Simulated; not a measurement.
# How long does PBE-QIDH take for C7H18CuPS?

C7H18CuPS (SMILES CC[P+](CC)(CC)[Cu-][S]C) has 28 atoms, and is taken here as neutral and with spin multiplicity 3, which need not be its ground state. A run at the PBE-QIDH/def2-TZVP level (444 basis functions) took 11 s, on one NVIDIA H100 GPU and 11 threads of an AMD EPYC 7R13 (Zen 3). Every run below took under a minute.

Neighbour distances include: Cu–S 2.14 Å, Cu–P 2.19 Å, C–S 1.82 Å, C–P 1.83 Å. Single points, run with an electronic-structure code. Settings: unrestricted. Each one ran with one NVIDIA H100 GPU and 11 threads of an AMD EPYC 7R13 (Zen 3).

| Method | Basis | Energy (hartree) | Wall time | Notes |
| --- | --- | --- | --- | --- |
| HF | x2c-TZVPPall (617 functions) | −2669.07413 | 22 s |  |
| PBE-QIDH | def2-TZVP (444 functions) | −2656.44009 | 11 s | 22 frozen orbitals |

No cost ratio is given, since the runs differ in settings.

The PBE-QIDH/def2-TZVP run was launched with `dft run in.yaml --threads 11 --pin off --events-out ev --progress --plain --max-ram 174080MiB --backend cuda --devices 0, --max-vram 75GiB`.

Each time is the wall time of a single run on a shared host, where other jobs can slow it. The program was a development build of December 2026, and later builds may differ in speed. Unless noted, its times include a search for a lower state from other starts. The results hold for the settings shown, and need not be converged.
